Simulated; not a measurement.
# The cost of calculations on AlO3

AlO3 (SMILES [O]=[Al-]1[O][O]1) has 4 atoms, and is taken here with a charge of −1 and with spin multiplicity 1. A geometry optimisation at the MP2/def2-TZVPPD level (168 basis functions) took 93 s, on 2 threads of an Intel Xeon at 2.5 GHz (Skylake/Cascade Lake).

Neighbour distances at the start: Al–O 1.62 to 1.74 Å, O–O 1.56 Å. Geometry optimisations, computed with an electronic-structure code. Settings: def2-TZVPPD (168 functions).
- PBE-D4: 24 s on 2 threads of an Arm Neoverse N1; energy −467.90411 hartree
- r²SCAN-D4: 36 s on 2 threads of an Arm Neoverse N1; energy −468.12274 hartree
- B3LYP-D4: 32 s on 2 threads of an Arm Neoverse N1; energy −468.28118 hartree
- B2PLYP (8 frozen orbitals): 2.1 min on 2 threads of an Arm Neoverse N1; energy −468.01064 hartree
- MP2 (8 frozen orbitals): 93 s on 2 threads of an Intel Xeon at 2.5 GHz (Skylake/Cascade Lake); energy −467.42101 hartree, correlation energy −0.82423 hartree

No ratio to PBE-D4 is drawn for the higher levels, because of different hardware or settings or possibly different numbers of steps.

The MP2 run was launched with `dft run input.yaml --threads 2 --pin off --max-ram 5120MiB --backend cpu --events-out ev --progress --plain --runs-dir out`.

Times are wall-clock times, each measured once on a shared host, where other jobs can slow it. The program was a development build of December 2026, and later builds may differ in speed. Unless noted, its times include a search for a lower state from other starts. The results hold for the settings shown, and need not be converged.
